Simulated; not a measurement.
# C3H11FN2Si: results and run times by method

C3H11FN2Si (SMILES CCCN[SiH](N)F) has 18 atoms, and is taken here as neutral and with spin multiplicity 3, which need not be its ground state. A run at the CCSD(T)/def2-SVP level (157 basis functions) needed 4.8 min, on 4 threads of an Arm Neoverse V1. Every run below took under five minutes.

Neighbour distances include: Si–F 1.67 Å, Si–N 1.81 to 1.98 Å, C–N 1.43 Å, C–C 1.53 to 1.54 Å. Single points, computed with an electronic-structure code. Settings: unrestricted. Each run used 4 threads of an Arm Neoverse V1.

| Method | Basis | Energy (hartree) | Correlation energy (hartree) | Wall time | Notes |
| --- | --- | --- | --- | --- | --- |
| MP2 | def2-TZVPP (382 functions) | −618.69866 | −1.29200 | 23 s | 11 frozen orbitals |
| CCSD(T) | def2-SVP (157 functions) | −618.04813 | −1.13941 | 4.8 min | 11 frozen orbitals |

No ratio is drawn from the two times, since the runs differ in settings.

Another geometry was used too. Neighbour distances include: Si–F 1.65 Å, Si–N 1.72 to 1.73 Å, C–N 1.46 Å, C–C 1.53 to 1.54 Å. Single point, computed with an electronic-structure code. Settings: def2-SVPD (235 functions); unrestricted. PBE0 took 22 s on 4 threads of an Arm Neoverse V1. Result: energy −618.88375 hartree.

The CCSD(T)/def2-SVP run was launched with `dft run input.yaml --threads 4 --pin off --max-ram 7830MiB --events-out events.jsonl --progress --plain --runs-dir runs`.

Times are wall-clock times, each measured once on a shared host, where other jobs can slow it. The times of the program are those of a development build of December 2026. Unless noted, its times include a search for a lower state from other starts. The results hold for the settings shown, and need not be converged.
